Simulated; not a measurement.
# AlN3H7F: results and run times by method

AlN3H7F has 12 atoms, and is taken here as neutral and with spin multiplicity 1. A geometry optimisation at the B3LYP-D4/def2-SVP level (109 basis functions) took 42 s, on 2 threads of an AMD EPYC 9R14 (Zen 4). Every run below took under a minute.

Neighbour distances at the start: Al–N 1.77 to 1.88 Å, F–H 0.92 Å, N–H 1.02 Å. No bond of normal length joins AlN3H6 and HF, which come within 2.30 Å. Geometry optimisation, run with an electronic-structure code. Settings: def2-SVP (109 functions). B3LYP-D4 took 42 s on 2 threads of an AMD EPYC 9R14 (Zen 4). Result: energy −510.68136 hartree, dipole 4.10 D.

Neighbour distances at the start: Al–N 1.78 to 1.89 Å, F–H 0.94 Å, N–H 1.02 to 1.03 Å. No bond of normal length joins AlN3H6 and HF, which come within 2.24 Å. Geometry optimisation, computed with an electronic-structure code. Settings: def2-SVP (109 functions). PBE-D4 took 47 s on 2 threads of an Arm Neoverse V1. Result: energy −510.20831 hartree, dipole 3.83 D.

The B3LYP-D4 run was launched with `dft run input.yaml --threads 2 --pin off --max-ram 3072MiB --backend cpu --events-out ev --progress --plain --runs-dir out`.

Each time is the wall time of a single run on a host shared with other jobs, which makes it rough. The times of the program are those of a development build of December 2026. Unless noted, its times include a search for a lower state from other starts. The results hold for the settings shown, and need not be converged.
